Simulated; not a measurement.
# The cost of calculations on B2N2H8

B2N2H8 has 12 atoms, and is taken here with a charge of +1 and with spin multiplicity 2. A run at the PBE0-D4/def2-TZVP level (172 basis functions) finished in 2.7 s, on 4 threads of an Arm Neoverse V1, building on an earlier run.

Neighbour distances: B–N 1.61 Å, N–H 1.02 Å, B–H 1.23 Å. Single points, run with an electronic-structure code. Settings: def2-TZVP (172 functions); unrestricted; no search from other starts; started from an earlier run. Hardware for each run: 4 threads of an Arm Neoverse V1.
- PBE-D4: 2.4 s; energy −163.57774 hartree
- r²SCAN-D4: 4.2 s; energy −163.69863 hartree
- PBE0-D4: 2.7 s; energy −163.59187 hartree

No ratio to PBE-D4 is drawn for r²SCAN-D4 or PBE0-D4, because of a start from an earlier run.

The PBE0-D4 run was launched with `dft run in.yaml --threads 4 --pin off --events-out ev --progress --plain --max-ram 3916MiB`.

Each time is the wall time of a single run on a host shared with other jobs, which makes it rough. The program was a development build of December 2026, and later builds may differ in speed. Results belong to these settings; their convergence is not shown here.
